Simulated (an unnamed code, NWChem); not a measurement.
# What B3LYP cost for C3H2ClF

C3H2ClF (SMILES FC1=C(Cl)C1) has 7 atoms, and is taken here as neutral and with spin multiplicity 1. A run at the B3LYP/6-31G* level (83 basis functions) took 25 s in NWChem, on 1 thread of an AMD EPYC 9R45 (Zen 5).

Neighbour distances: C–Cl 1.68 Å, C–F 1.32 Å, C–C 1.30 to 1.52 Å, C–H 1.08 Å. Single points with forces, computed with NWChem 7.3.0. Hardware for each run: 1 thread of an AMD EPYC 9R45 (Zen 5).
- HF (3-21G, 53 functions): 2.3 s; energy −670.17432 hartree, dipole 1.26 D
- B3LYP (6-31G*, 83 functions; Cartesian functions): 25 s; energy −675.43698 hartree, HOMO–LUMO gap 7.21 eV, dipole 0.77 D

No cost ratio is given, since the runs differ in settings.

Neighbour distances: C–Cl 1.68 Å, C–F 1.32 Å, C–C 1.30 to 1.52 Å, C–H 1.08 Å. Single point, computed with the unnamed code. Settings: def2-SVP (84 functions); no search from other starts. r²SCAN-D4 result: energy −674.99960 hartree.

The B3LYP/6-31G* run was launched with `python run.py`.

Times are wall-clock times, each measured once on a shared host, where other jobs can slow it. Results belong to these settings; their convergence is not shown here.
